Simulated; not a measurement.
# The cost of calculations on Sc5S

The system is a crystal of composition Sc5S. A run at the r²SCAN level (6 atoms, 12×12×4 k mesh) needed 36 s, on 1 thread of an Intel Xeon Platinum 8488C (Sapphire Rapids). Every run below took under five minutes.

Cell: 6 atoms, space group P-6m2, edges of 3.396, 3.396 and 13.761 Å, angles of 90°, 90° and 120°, 22.91 Å³ per atom. Single points with forces and stress, run with an electronic-structure code. Settings: a 12×12×4 k mesh; no spin polarisation. Each run used 1 thread of an Intel Xeon Platinum 8488C (Sapphire Rapids).
- PBE (plane waves to 420 eV with PAW; also bands on a path, DOS, Bader charges, populations and fields on a grid): 2.0 min; no gap, pressure 0.0 GPa, largest force 0.003 eV/Å
- r²SCAN (plane waves to 500 eV with PAW): 36 s; no gap, pressure 0.3 GPa, largest force 0.040 eV/Å

No cost ratio is given, since the runs differ in settings.

The r²SCAN run was launched with `dft run input.yaml --threads 1 --pin off --max-ram 2560MiB --backend cpu --events-out ev --progress --plain --runs-dir out`.

Each time is the wall time of a single run on a shared host, where other jobs can slow it. The program was a development build of December 2026, and later builds may differ in speed. The results hold for the settings shown, and need not be converged.
